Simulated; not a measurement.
# How long does CCSD(T) take for SiPNO?

SiPNO has 4 atoms, and is taken here with a charge of +1 and with spin multiplicity 2. A run at the CCSD(T)/def2-SVP level (64 basis functions) finished in 21 s, on 1 thread of an Intel Xeon at 2.5 GHz (Skylake/Cascade Lake). Every run below took under a minute.

Neighbour distances include: Si–P 2.35 Å, P–O 1.71 Å, P–N 1.60 Å, Si–O 1.71 Å. Single points, run with an electronic-structure code. Settings: unrestricted. Each run used 1 thread of an Intel Xeon at 2.5 GHz (Skylake/Cascade Lake).
- MP2 (def2-TZVPP, 146 functions; 12 frozen orbitals): 57 s; energy −759.38933 hartree, correlation energy −0.63384 hartree
- CCSD(T) (def2-SVP, 64 functions; 12 frozen orbitals): 21 s; energy −758.89376 hartree, correlation energy −0.55146 hartree

No ratio is drawn from the two times, since the runs differ in settings.

Another geometry was used too. Neighbour distances include: Si–P 2.44 Å, P–O 1.69 Å, P–N 1.60 Å, Si–O 1.67 Å. Single point, run with an electronic-structure code. Settings: def2-SVP (64 functions); unrestricted; no search from other starts. r²SCAN-D4 took 6.9 s on 1 thread of an Intel Xeon at 2.5 GHz (Skylake/Cascade Lake). Result: energy −760.04608 hartree.

The CCSD(T)/def2-SVP run was launched with `dft run input.yaml --threads 1 --pin off --max-ram 2610MiB --events-out events.jsonl --progress --plain --runs-dir runs`.

Each time is the wall time of a single run on a shared host, where other jobs can slow it. The program was a development build of December 2026, and later builds may differ in speed. Unless noted, its times include a search for a lower state from other starts. Results belong to these settings; their convergence is not shown here.
